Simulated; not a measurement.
# What PBE and r²SCAN cost for K5BrCl4

The system is a crystal of composition K5BrCl4. A run at the r²SCAN level (10 atoms, 6×6×6 k mesh) needed 30 s, on 2 threads of an Intel Xeon 6975P-C (Granite Rapids).

Cell: 10 atoms, space group R-3m, edges of 4.566, 4.566 and 18.852 Å, angles of 83°, 83° and 60°, 33.70 Å³ per atom. Single points with forces, stress, Bader charges and fields on a grid, run with an electronic-structure code. Settings: plane waves to 500 eV with PAW; a 6×6×6 k mesh; no spin polarisation. Each run used 2 threads of an Intel Xeon 6975P-C (Granite Rapids).
- PBE: 26 s; gap 4.52 eV, pressure −0.1 GPa, largest force 0.061 eV/Å
- r²SCAN: 30 s; gap 5.13 eV, pressure −0.8 GPa, largest force 0.060 eV/Å

No cost ratio is given, since the runs differ in settings. From PBE to r²SCAN the gap goes from 4.52 to 5.13 eV.

Starting cell: 10 atoms, space group R-3m, edges of 18.396 Å, angles of 13.9°, 31.32 Å³ per atom. Relaxation of cell and atoms, run with an electronic-structure code. Settings: plane waves to 500 eV with PAW; a 6×6×6 k mesh; no spin polarisation. r²SCAN+rVV10 took 35 s on 4 threads of an Intel Xeon 6975P-C (Granite Rapids). Result: relaxed volume 31.23 Å³/atom, gap 5.21 eV.

The r²SCAN run was launched with `dft run input.yaml --threads 2 --pin off --max-ram 4096MiB --backend cpu --events-out ev --progress --plain --runs-dir out`.

Each time is the wall time of a single run on a host shared with other jobs, which makes it rough. The program was a development build of December 2026, and later builds may differ in speed. Gaps are read on the k mesh, which can miss the band edges. Results belong to these settings; their convergence is not shown here.
